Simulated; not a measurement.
# TiI2 at 2 levels of theory: results, times and hardware

The system is a crystal of composition TiI2. A run at the r²SCAN+U level (6 atoms, 5×5×2 k mesh) finished in 5.7 min, on 2 threads of an Intel Xeon Platinum 8375C (Ice Lake). Every run below took under ten minutes.

Cell: 6 atoms, space group C2/m, edges of 4.520, 4.520 and 10.867 Å, angles of 90°, 90° and 63°, 32.97 Å³ per atom. Single points with forces and stress, run with an electronic-structure code. Settings: a 5×5×2 k mesh; spin-polarised. Each run used 2 threads of an Intel Xeon Platinum 8375C (Ice Lake).

| Method | Basis | Gap (eV) | Pressure (GPa) | Largest force (eV/Å) | Wall time | Notes |
| --- | --- | --- | --- | --- | --- | --- |
| PBEsol+U | PAW, 420 eV | 2.44 | 1.4 | 1.203 | 2.0 min | U = 6 eV on Ti |
| r²SCAN+U | PAW, 500 eV | 3.02 | 3.3 | 1.388 | 5.7 min | U = 5 eV on Ti |

No ratio is drawn from the two times, since the runs differ in settings. The forces show that the atoms are well away from equilibrium.

The r²SCAN+U run was launched with `dft run input.yaml --threads 2 --pin off --max-ram 5632MiB --backend cpu --events-out ev --progress --plain --runs-dir out`.

Each time is the wall time of a single run on a shared host, where other jobs can slow it. The program was a development build of December 2026, and later builds may differ in speed. With spin, its times can include a search for a lower state. Gaps are read on the k mesh, which can miss the band edges. Some runs may not have reached the lowest state. Results belong to these settings; their convergence is not shown here.
